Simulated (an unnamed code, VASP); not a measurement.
TiSi2N4 at 4 levels of theory: results, times and hardware

The system is a slab of composition TiSi2N4. A run at the HSE06 level (7 atoms, 6×6×1 k mesh) finished in 4.1 min in the unnamed code, on 4 threads of an Intel Xeon at 2.5 GHz (Skylake/Cascade Lake).

Cell: 7 atoms, edges of 2.933, 2.933 and 37.653 Å, angles of 90°, 90° and 120°. Single points with forces, stress and bands on a path, run with the unnamed code. Settings: no spin polarisation. Each run used 4 threads of an Intel Xeon at 2.5 GHz (Skylake/Cascade Lake).

Method  Basis        k mesh   Gap (eV)  Largest force (eV/Å)  Wall time  Notes
PBE     PAW, 420 eV  12×12×1  0.62      0.322                 12 s
r²SCAN  PAW, 500 eV  12×12×1  0.93      0.003                 23 s
HSE06   PAW, 420 eV  6×6×1    1.62      0.305                 4.1 min
PBE0    PAW, 420 eV  6×6×1    2.33      0.311                 3.4 min    also fields on a grid

No ratio to PBE is drawn for r²SCAN, HSE06 or PBE0, since the runs differ in settings.

The cell is the same as above. Single points with forces and stress, run with VASP 6.6.1. Settings: no spin polarisation.

Method  Basis                       k mesh   Gap (eV)  Largest force (eV/Å)
PBE     PAW (N, Si, Ti_sv), 520 eV  12×12×1  0.61      0.307
r²SCAN  PAW (N, Si, Ti_sv), 580 eV  12×12×1  0.95      0.052
PBE0    PAW (N, Si, Ti_sv), 520 eV  6×6×1    2.33      0.257

Another structure of this composition, at the start: 7 atoms, edges of 2.948, 2.948 and 37.653 Å, angles of 90°, 90° and 120°. Relaxation of the atoms and part of the cell, run with the unnamed code. Further output: fields on a grid. Settings: plane waves to 500 eV with PAW; a 12×12×1 k mesh; no spin polarisation. r²SCAN took 93 s on 4 threads of an Intel Xeon at 2.5 GHz (Skylake/Cascade Lake). Result: gap 0.93 eV.

The HSE06 run was launched with:
    dft run input.yaml --threads 4 --pin off --max-ram 5529MiB --backend cpu --events-out ev --progress --plain --runs-dir out

Each time is the wall time of a single run on a shared host, where other jobs can slow it. The unnamed code was a development build of December 2026, and later builds may differ in speed. Gaps lie between the cell's highest filled and lowest empty level on the k mesh. The results hold for the settings shown, and need not be converged.
